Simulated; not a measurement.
# How long does CCSD(T) take for C2H3S2?

C2H3S2 has 7 atoms, and is taken here with a charge of −1 and with spin multiplicity 1. A run at the CCSD(T)/def2-TZVPPD level (227 basis functions) needed 2.5 min, on 2 threads of an Arm Neoverse V1. Every run below took under five minutes.

Neighbour distances: S–S 2.04 Å, C–S 1.56 to 1.84 Å, C–H 1.09 Å. Single points, run with an electronic-structure code. Settings: def2-TZVPPD (227 functions). Each run used 2 threads of an Arm Neoverse V1.

| Method | Energy (hartree) | Correlation energy (hartree) | HOMO–LUMO gap (eV) | Wall time | Notes |
| --- | --- | --- | --- | --- | --- |
| PBE-D4 | −873.92300 | – | – | 3.5 s |  |
| r²SCAN-D4 | −874.25383 | – | – | 8.0 s |  |
| B3LYP-D4 | −874.39823 | – | – | 5.5 s |  |
| PBE0-D4 | −873.97846 | – | 3.89 | 5.5 s |  |
| ωB97M-V | −874.26275 | – | – | 17 s |  |
| CCSD(T) | −873.22838 | −0.78588 | – | 2.5 min | 12 frozen orbitals |

On like hardware and at like settings, r²SCAN-D4 took about 2.3 times as long as PBE-D4, ωB97M-V about 4.9 times and CCSD(T) about 43 times.

The CCSD(T) run was launched with `dft run in.yaml --threads 2 --pin off --events-out ev --progress --plain --max-ram 4352MiB`.

Times are wall-clock times, each measured once on a host shared with other jobs, which makes it rough. The times of the program are those of a development build of December 2026. Unless noted, its times include a search for a lower state from other starts. The results hold for the settings shown, and need not be converged.
